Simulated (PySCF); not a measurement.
# What M06-L and B3LYP cost for CH3FPb

CH3FPb has 6 atoms, and is taken here as neutral and with spin multiplicity 1. A run at the B3LYP level (69 basis functions) took 1.9 s in PySCF, on 2 threads of an Arm Neoverse V2, building on an earlier run.

Neighbour distances: Pb–F 2.09 Å, Pb–C 2.33 Å, C–H 1.11 Å. Single points with forces, computed with PySCF 2.14.0. Settings: Pb def2-SVP with ECP60, C def2-SVP, H def2-SVP, F def2-SVP (69 functions); density fitting; started from an earlier run. Each run used 2 threads of an Arm Neoverse V2.
- M06-L: 3.0 s; energy −332.63553 hartree, HOMO–LUMO gap 2.68 eV, dipole 3.55 D
- HF: 0.70 s; energy −330.77636 hartree, HOMO–LUMO gap 9.05 eV, dipole 4.16 D
- B3LYP: 1.9 s; energy −332.59702 hartree, HOMO–LUMO gap 3.56 eV, dipole 3.43 D
- CAM-B3LYP: 2.4 s; energy −332.44147 hartree, HOMO–LUMO gap 6.14 eV, dipole 3.53 D

No ratio to M06-L is drawn for B3LYP or CAM-B3LYP, because of a start from an earlier run.

The B3LYP run was launched with `OMP_NUM_THREADS=2 python run.py`.

Times are wall-clock times, each measured once on a host shared with other jobs, which makes it rough. The results hold for the settings shown, and need not be converged.
